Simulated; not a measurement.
# C2H2F: results and run times by method

C2H2F has 5 atoms, and is taken here with a charge of −1 and with spin multiplicity 1. A run at the CCSD(T)/def2-TZVPPD level (148 basis functions) needed 12 s, on 2 threads of an Arm Neoverse V2. Every run below took under a minute.

Neighbour distances: C–C 1.22 Å, C–H 1.07 Å. No bond of normal length joins C2H, F and H, which come within 1.17 Å. Single points, run with an electronic-structure code. Settings: def2-TZVPPD (148 functions). Hardware for each run: 2 threads of an Arm Neoverse V2.

| Method | Energy (hartree) | Correlation energy (hartree) | HOMO–LUMO gap (eV) | Wall time | Notes |
| --- | --- | --- | --- | --- | --- |
| PBE-D4 | −177.09935 | – | – | 0.75 s |  |
| r²SCAN-D4 | −177.19955 | – | – | 1.5 s |  |
| B3LYP-D4 | −177.30510 | – | – | 1.1 s |  |
| PBE0-D4 | −177.09575 | – | 6.70 | 0.90 s |  |
| ωB97M-V | −177.23321 | – | – | 3.2 s |  |
| CCSD(T) | −176.97394 | −0.63549 | – | 12 s | 3 frozen orbitals |

With matching settings and hardware, ωB97M-V took about 2.1 times as long as r²SCAN-D4, and CCSD(T) about 8.0 times. No ratio to r²SCAN-D4 is drawn for PBE0-D4, because of a very short run.

The CCSD(T) run was launched with `dft run in.yaml --threads 2 --pin off --events-out ev --progress --plain --max-ram 4352MiB`.

Times are wall-clock times, each measured once on a host shared with other jobs, which makes it rough. The times of the program are those of a development build of December 2026. Unless noted, its times include a search for a lower state from other starts. Results belong to these settings; their convergence is not shown here.
